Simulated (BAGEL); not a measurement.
# How long does B3LYP take for C2HBBr?

C2HBBr has 5 atoms, and is taken here with a charge of +1 and with spin multiplicity 1. A run at the B3LYP/6-31G* level (76 basis functions) finished in 13 s in BAGEL, on 1 thread of an Intel Xeon Platinum 8375C (Ice Lake).

Neighbour distances: B–Br 1.86 Å, C–C 1.21 Å, B–C 1.50 Å, B–H 1.17 Å. Single points, run with BAGEL 1.2.2. Settings: 6-31G* (76 functions); density fitting with qzvpp-jkfit. Each one ran with 1 thread of an Intel Xeon Platinum 8375C (Ice Lake).

| Method | Energy (hartree) | HOMO–LUMO gap (eV) | Wall time |
| --- | --- | --- | --- |
| HF | −2672.46484 | 5.01 | 6.6 s |
| B3LYP | −2674.94663 | 0.97 | 13 s |

On like hardware and at like settings, B3LYP took about 2.0 times as long as HF.

The B3LYP run was launched with `BAGEL_NUM_THREADS=1 BAGEL dft.json > dft.out`.

Times are wall-clock times, each measured once on a shared host, where other jobs can slow it. Results belong to these settings; their convergence is not shown here.
